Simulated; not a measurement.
# Timings for C4H5ClSSi: HF and r²SCAN

C4H5ClSSi (SMILES SC1=C(Cl)C=C[SiH2]1) has 12 atoms, and is taken here as neutral and with spin multiplicity 1. A run at the r²SCAN-D4/def2-SVP level (135 basis functions) took 2.1 s, on 2 threads of an Intel Xeon Platinum 8488C (Sapphire Rapids). Every run below took under ten seconds.

Neighbour distances include: C–Cl 1.73 Å, C–S 1.75 Å, Si–C 1.88 to 1.90 Å, C–C 1.34 to 1.45 Å. Single points, run with an electronic-structure code. Hardware for each run: 2 threads of an Intel Xeon Platinum 8488C (Sapphire Rapids).
- r²SCAN-D4 (def2-SVP, 135 functions; no search from other starts): 2.1 s; energy −1302.63733 hartree, HOMO–LUMO gap 2.77 eV
- HF (STO-3G, 52 functions): 0.34 s; energy −1285.84824 hartree

No cost ratio is given, since the runs differ in settings.

The r²SCAN-D4/def2-SVP run was launched with `dft run input.yaml --threads 2 --pin off --max-ram 5220MiB --events-out events.jsonl --progress --plain --runs-dir runs`.

Times are wall-clock times, each measured once on a shared host, where other jobs can slow it. The times of the program are those of a development build of December 2026. Unless noted, its times include a search for a lower state from other starts. The results hold for the settings shown, and need not be converged.
